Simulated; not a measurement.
# What r²SCAN and CCSD(T) cost for C4H5N3

C4H5N3 (SMILES C=Nc1ncc[nH]1) has 12 atoms, and is taken here as neutral and with spin multiplicity 1. A run at the CCSD(T)/def2-SVP level (123 basis functions) needed 23 s, on 2 threads of an AMD EPYC 7R43 (Zen 3).

Neighbour distances: C–N 1.28 to 1.38 Å, C–C 1.39 Å, N–H 1.01 Å, C–H 1.09 to 1.10 Å. Single points, run with an electronic-structure code. Hardware for each run: 2 threads of an AMD EPYC 7R43 (Zen 3).

| Method | Basis | Energy (hartree) | Correlation energy (hartree) | Wall time | Notes |
| --- | --- | --- | --- | --- | --- |
| MP2 | def2-TZVPP (287 functions) | −319.04793 | −1.22983 | 10 s | 7 frozen orbitals |
| CCSD(T) | def2-SVP (123 functions) | −318.54363 | −1.08319 | 23 s | 7 frozen orbitals |

No ratio is drawn from the two times, since the runs differ in settings.

Another geometry was used too. Neighbour distances: C–N 1.27 to 1.37 Å, C–C 1.37 Å, N–H 1.01 Å, C–H 1.07 to 1.09 Å. Single point, run with an electronic-structure code. Settings: def2-SVP (123 functions); no search from other starts. r²SCAN-D4 took 2.0 s on 2 threads of an AMD EPYC 7R43 (Zen 3). Result: energy −319.25126 hartree.

The CCSD(T)/def2-SVP run was launched with `dft run input.yaml --threads 2 --pin off --max-ram 4350MiB --events-out events.jsonl --progress --plain --runs-dir runs`.

Each time is the wall time of a single run on a host shared with other jobs, which makes it rough. The times of the program are those of a development build of December 2026. Unless noted, its times include a search for a lower state from other starts. The results hold for the settings shown, and need not be converged.
